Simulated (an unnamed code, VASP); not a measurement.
# HfGa2: results and run times by method

The system is a crystal of composition HfGa2. A run at the HSE06 level (3 atoms, 3×3×3 k mesh) needed 5.2 min in VASP, with 1 MPI rank on an Intel Xeon Platinum 8559C (Emerald Rapids).

Cell: 3 atoms, space group P6/mmm, edges of 3.860, 3.860 and 4.020 Å, angles of 90°, 90° and 60°, 17.29 Å³ per atom. Single points with forces and stress, run with VASP 6.6.1. Settings: no spin polarisation.

| Method | Basis | k mesh | Gap (eV) | Pressure (GPa) | Wall time | Hardware | Notes |
| --- | --- | --- | --- | --- | --- | --- | --- |
| PBE | PAW (Ga_d, Hf_pv), 500 eV | 10×10×8 | none | 8.2 | 2.0 min | 1 MPI rank, Intel Xeon |  |
| HSE06 | PAW (Ga_d, Hf_pv), 400 eV | 3×3×3 | none | 4.8 | 5.2 min | 1 MPI rank, Intel Xeon Platinum 8559C (Emerald Rapids) | also fields on a grid |

No ratio is drawn from the two times, since the runs differ in hardware and settings. The time of HSE06 includes a first step with PBE, which took 6.4 s.

Starting cell: 3 atoms, space group P6/mmm, edges of 4.073, 4.073 and 3.589 Å, angles of 90°, 90° and 120°, 17.19 Å³ per atom. Relaxation of cell and atoms, run with the unnamed code. Settings: plane waves to 500 eV with PAW; a 12×12×14 k mesh; no spin polarisation. r²SCAN result: relaxed volume 17.22 Å³/atom, no gap.

Each step of the HSE06 run was launched with `mpirun -np 1 vasp_std > vasp.out`.

Times are wall-clock times, each measured once on a shared host, where other jobs can slow it. The 3×3×3 mesh is coarse, and a denser one would cost more. The results hold for the settings shown, and need not be converged.
